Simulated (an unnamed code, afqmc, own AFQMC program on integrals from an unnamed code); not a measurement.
# The cost of calculations on NbCl2

NbCl2 has 3 atoms, and is taken here as neutral and with spin multiplicity 4, which need not be its ground state.

Neighbour distances: Nb–Cl 2.29 Å. The geometry need not be a minimum. Single points, run with the unnamed code. Settings: unrestricted; core potential.

| Method | Basis | Energy (hartree) | Correlation energy (hartree) | Wall time | Hardware | Notes |
| --- | --- | --- | --- | --- | --- | --- |
| PBE | def2-TZVP (114 functions) | −977.11616 | – | 14 s | 1 thread, AMD EPYC 7R13 (Zen 3) |  |
| r²SCAN | def2-TZVP (114 functions) | −977.44882 | – | 31 s | 1 thread, AMD EPYC 7R13 (Zen 3) |  |
| B3LYP | def2-TZVP (114 functions) | −977.52245 | – | 7.5 s | 1 thread, AMD EPYC 7R13 (Zen 3) |  |
| PBE0 | def2-TZVP (114 functions) | −977.16271 | – | 7.5 s | 1 thread, AMD EPYC 7R13 (Zen 3) |  |
| ωB97M-V | def2-TZVP (114 functions) | −977.33903 | – | 48 s | 1 thread, AMD EPYC 7R13 (Zen 3) |  |
| B2PLYP | def2-TZVP (114 functions) | −977.04066 | – | 15 s | 1 thread, AMD EPYC 7R13 (Zen 3) | 14 frozen orbitals |
| CCSD(T) | def2-TZVPP (140 functions) | −976.06840 | −0.52358 | 8.5 s | 1 × NVIDIA H100 + 1 thread, AMD EPYC 7R13 (Zen 3) | 14 frozen orbitals |
| CCSD(T) | def2-QZVPP (221 functions) | −976.14259 | −0.57005 | 30 s | 1 × NVIDIA H100 + 1 thread, AMD EPYC 7R13 (Zen 3) | 14 frozen orbitals |
| CCSDT(Q) | def2-SVP (67 functions) | −975.58532 | −0.37071 | 15 s | 1 × NVIDIA H100 + 1 thread, AMD EPYC 7R13 (Zen 3) | 14 frozen orbitals |

No ratio to PBE/def2-TZVP is drawn for the higher levels, because of different hardware or settings or searches for a lower state.

The geometry is the same as above. Single point, run with afqmc (an in-house AFQMC program). Settings: def2-TZVP (114 functions); unrestricted; 19 correlated electrons; integrals made beforehand; AFQMC/HF (phaseless, with the HF trial state; statistical error 1.19 millihartree) on one NVIDIA H100 GPU and 2 threads of an AMD EPYC 7R13 (Zen 3). Result: energy −976.04736 hartree.

The AFQMC/HF/def2-TZVP run was launched with `afqmc ham --method phaseless --trial hf --walkers 1400 --populations 20 --least-time 40 --time-step 0.005 --steps-per-block 20 --equilibration-blocks 160 --max-blocks 4000 --target-error 0.0013 --factor-cut 1e-05 --start spin_pure --seed 3007 --taylor-order 6`.

Times are wall-clock times, each measured once on a host shared with other jobs, which makes it rough. Other jobs may have used the GPU too. The unnamed code was a development build of December 2026, and later builds may differ in speed. Unless noted, its times include a search for a lower state from other starts. Results belong to these settings; their convergence is not shown here.
